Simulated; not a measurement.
# C5H10SSi: results and run times by method

C5H10SSi (SMILES CS[SiH2]C1C=CC1) has 17 atoms, and is taken here as neutral and with spin multiplicity 1. A run at the r²SCAN-D4/def2-SVP level (156 basis functions) needed 2.6 s, on 4 threads of an Arm Neoverse V1.

Neighbour distances include: Si–S 2.15 Å, C–S 1.82 Å, Si–C 1.90 Å, C–C 1.33 to 1.56 Å. Single points, computed with an electronic-structure code. Each run used 4 threads of an Arm Neoverse V1.

| Method | Basis | Energy (hartree) | Wall time | Notes |
| --- | --- | --- | --- | --- |
| r²SCAN-D4 | def2-SVP (156 functions) | −883.66509 | 2.6 s | no search from other starts |
| HF | STO-3G (53 functions) | −871.60047 | 0.24 s |  |

No cost ratio is given, since the runs differ in settings.

The r²SCAN-D4/def2-SVP run was launched with `dft run input.yaml --threads 4 --pin off --max-ram 7830MiB --events-out events.jsonl --progress --plain --runs-dir runs`.

Each time is the wall time of a single run on a host shared with other jobs, which makes it rough. The times of the program are those of a development build of December 2026. Unless noted, its times include a search for a lower state from other starts. The results hold for the settings shown, and need not be converged.
